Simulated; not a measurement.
TaIn30O48 at 3 levels of theory: results, times and hardware

The system is a supercell of composition TaIn30O48 with a charge of −1 per cell. A run at the HSE06 level (79 atoms, 1×1×1 k mesh) finished in 56 s, on 8 threads of an AMD EPYC 9R45 (Zen 5).

Cell: 79 atoms, edges of 10.289 Å, angles of 90°, 13.79 Å³ per atom. Single points with forces, computed with an electronic-structure code. Settings: no spin polarisation. Hardware for each run: 8 threads of an AMD EPYC 9R45 (Zen 5).

Method  Basis                         k mesh         Gap (eV)  Largest force (eV/Å)  Wall time
PBE     PAW (an earlier set), 420 eV  1×1×1 shifted  1.72      0.055                 6.5 s
r²SCAN  PAW (an earlier set), 500 eV  1×1×1          1.23      0.253                 5.5 s
HSE06   PAW (an earlier set), 420 eV  1×1×1          2.23      0.408                 56 s

No ratio to PBE is drawn for r²SCAN or HSE06, since the runs differ in settings.

The HSE06 run was launched with:
    dft run input.yaml --threads 8 --pin off --max-ram 19783MiB --backend cpu --events-out ev --progress --plain --runs-dir out

Times are wall-clock times, each measured once on a shared host, where other jobs can slow it. The program was a development build of December 2026, and later builds may differ in speed. Gaps lie between the cell's highest filled and lowest empty level on the k mesh. Results belong to these settings; their convergence is not shown here.
